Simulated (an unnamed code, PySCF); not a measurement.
C2H10OSeSi2 at 3 levels of theory: results, times and hardware

C2H10OSeSi2 (SMILES [SiH3]OCC[SiH2][SeH]) has 16 atoms, and is taken here as neutral and with spin multiplicity 1. An NMR calculation at the PBE0/pcSseg-1 level (190 basis functions) finished in PySCF, on 1 thread of an Arm Neoverse N1.

Neighbour distances include: Si–Se 2.28 Å, Si–O 1.63 Å, Si–C 1.90 Å, C–O 1.40 Å. Single points, computed with the unnamed code. Each one ran with 4 threads of an Arm Neoverse V2.

Method     Basis                     Energy (hartree)  Wall time  Notes
r²SCAN-D4  def2-SVP (160 functions)  −3137.29475       1.8 s      no search from other starts
HF         STO-3G (61 functions)     −3099.29669       0.24 s

No ratio is drawn from the two times, since the runs differ in settings.

Another geometry was used too. Neighbour distances include: Si–Se 2.27 Å, Si–O 1.63 Å, Si–C 1.90 Å, C–O 1.40 Å. NMR calculation with field gradients, run with PySCF 2.14.0 (with in-house routines). Settings: pcSseg-1 (190 functions); density fitting; PBE0 on 1 thread of an Arm Neoverse N1. Result: mean C shielding 142.3 ppm, mean H shielding 28.14 ppm, HOMO–LUMO gap 6.71 eV.

The r²SCAN-D4/def2-SVP run was launched with:
    dft run input.yaml --threads 4 --pin off --max-ram 7830MiB --events-out events.jsonl --progress --plain --runs-dir runs

Times are wall-clock times, each measured once on a shared host, where other jobs can slow it. The unnamed code was a development build of December 2026, and later builds may differ in speed. Unless noted, its times include a search for a lower state from other starts. The results hold for the settings shown, and need not be converged.
